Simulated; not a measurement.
# Timings for C2GeN: HF and r²SCAN

C2GeN (SMILES [C]1=[C]2[N]=[Ge]12) has 4 atoms, and is taken here as neutral and with spin multiplicity 2. A run at the r²SCAN-D4/def2-SVP level (74 basis functions) finished in 8.4 s, on 1 thread of an AMD EPYC (Zen 3).

Neighbour distances: Ge–N 1.99 Å, Ge–C 2.02 to 2.19 Å, C–N 1.26 Å, C–C 1.33 Å. Single points, run with an electronic-structure code. Settings: unrestricted. Each one ran with 1 thread of an AMD EPYC (Zen 3).

| Method | Basis | Energy (hartree) | Wall time | Notes |
| --- | --- | --- | --- | --- |
| r²SCAN-D4 | def2-SVP (74 functions) | −2207.35082 | 8.4 s | no search from other starts |
| HF | STO-3G (33 functions) | −2180.08805 | 6.9 s |  |

No cost ratio is given, since the runs differ in settings. ⟨S²⟩ of the unrestricted determinant reaches 0.91, against 0.75 for a pure spin state.

The r²SCAN-D4/def2-SVP run was launched with `dft run input.yaml --threads 1 --pin off --max-ram 2610MiB --events-out events.jsonl --progress --plain --runs-dir runs`.

Times are wall-clock times, each measured once on a shared host, where other jobs can slow it. The program was a development build of December 2026, and later builds may differ in speed. Unless noted, its times include a search for a lower state from other starts. The results hold for the settings shown, and need not be converged.
